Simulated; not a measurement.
# Timings for Ca31F64: PBEsol and HSE06

The system is a supercell of composition Ca31F64 with a charge of +1 per cell. A run at the HSE06 level (95 atoms, 1×1×1 shifted k mesh) needed 4.7 min, on one NVIDIA GB300 GPU and 8 threads of an Arm Neoverse V2. Every run below took under five minutes.

Cell: 95 atoms, edges of 10.843 Å, angles of 90°, 13.42 Å³ per atom. Single point with forces, populations and analysis of states, run with an electronic-structure code. Settings: plane waves to 420 eV with PAW; a 1×1×1 shifted k mesh; spin-polarised; symmetry off. HSE06 took 4.7 min on one NVIDIA GB300 GPU and 8 threads of an Arm Neoverse V2. Result: gap 0.38 eV, largest force 0.572 eV/Å, net moment 3.00 μB.

The forces show that the atoms are well away from equilibrium.

Starting cell: 95 atoms, edges of 10.843 Å, angles of 90°, 13.42 Å³ per atom. Its atoms' positions may differ from those above. Relaxation of the atoms, computed with an electronic-structure code. Further output: populations. Settings: plane waves to 420 eV with PAW; a 1×1×1 shifted k mesh; spin-polarised; symmetry off. PBEsol took 14 s on one NVIDIA GB300 GPU and 8 threads of an Arm Neoverse V2. Result: no gap, net moment 2.98 μB.

The HSE06 run was launched with `dft run in.yaml --threads 8 --pin off --max-ram 118750MiB --runs-dir r --events-out ev --progress --plain --backend cuda --devices 0,`.

Each time is the wall time of a single run on a host shared with other jobs, which makes it rough. Other jobs may have used the GPU too. The program was a development build of December 2026, and later builds may differ in speed. With spin, its times can include a search for a lower state. Gaps lie between the cell's highest filled and lowest empty level on the k mesh. The 1×1×1 mesh is coarse, and a denser one would cost more. Results belong to these settings; their convergence is not shown here.
